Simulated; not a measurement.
# How long does HSE06 take for Zn2Pb?

The system is a crystal of composition Zn2Pb. A run at the HSE06 level (3 atoms, 6×6×6 k mesh) took 64 s, on 2 threads of an Arm Neoverse V1. Every run below took under five minutes.

Cell: 3 atoms, space group Fm-3m, edges of 4.632 Å, angles of 60°, 23.43 Å³ per atom. Single points with forces and stress, computed with an electronic-structure code. Settings: no spin polarisation.

| Method | Basis | k mesh | Gap (eV) | Pressure (GPa) | Wall time | Hardware | Notes |
| --- | --- | --- | --- | --- | --- | --- | --- |
| PBE | PAW, 420 eV | 6×6×6 | none | 2.7 | 0.75 s | 4 threads, Arm Neoverse V1 |  |
| r²SCAN | PAW, 500 eV | 8×8×8 | none | 0.0 | 6.6 s | 2 threads, Arm Neoverse V1 | also bands on a path |
| HSE06 | PAW, 420 eV | 6×6×6 | none | 1.0 | 64 s | 2 threads, Arm Neoverse V1 |  |

No ratio to PBE is drawn for r²SCAN or HSE06, since the runs differ in hardware or settings.

Starting cell: 3 atoms, space group Fm-3m, edges of 4.756 Å, angles of 60°, 25.36 Å³ per atom. Relaxation of cell and atoms, run with an electronic-structure code. Settings: plane waves to 500 eV with PAW; a 6×6×6 k mesh; no spin polarisation. r²SCAN took 11 s on 2 threads of an Arm Neoverse V1. Result: relaxed volume 23.43 Å³/atom, no gap.

The HSE06 run was launched with `dft run input.yaml --threads 2 --pin off --max-ram 2211MiB --backend cpu --events-out ev --progress --plain --runs-dir out`.

Times are wall-clock times, each measured once on a host shared with other jobs, which makes it rough. The program was a development build of December 2026, and later builds may differ in speed. The results hold for the settings shown, and need not be converged.
